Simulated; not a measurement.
# MgSn6N: results and run times by method

The system is a crystal of composition MgSn6N. A run at the r²SCAN level (8 atoms, 6×6×6 k mesh) took 75 s, on 1 thread of an Arm Neoverse V1. Every run below took under five minutes.

Cell: 8 atoms, space group R-3, edges of 6.353 Å, angles of 64.9°, 25.11 Å³ per atom. Single points with forces and stress, computed with an electronic-structure code. Settings: a 6×6×6 k mesh; no spin polarisation. Each one ran with 1 thread of an Arm Neoverse V1.
- PBE (plane waves to 420 eV with PAW; also bands on a path, DOS, Bader charges, populations and fields on a grid): 3.7 min; no gap, pressure 0.0 GPa, largest force 0.002 eV/Å
- r²SCAN (plane waves to 500 eV with PAW): 75 s; no gap, pressure −1.6 GPa, largest force 0.153 eV/Å

No ratio is drawn from the two times, since the runs differ in settings.

The r²SCAN run was launched with `dft run input.yaml --threads 1 --pin off --max-ram 2560MiB --backend cpu --events-out ev --progress --plain --runs-dir out`.

Times are wall-clock times, each measured once on a host shared with other jobs, which makes it rough. The program was a development build of December 2026, and later builds may differ in speed. Results belong to these settings; their convergence is not shown here.
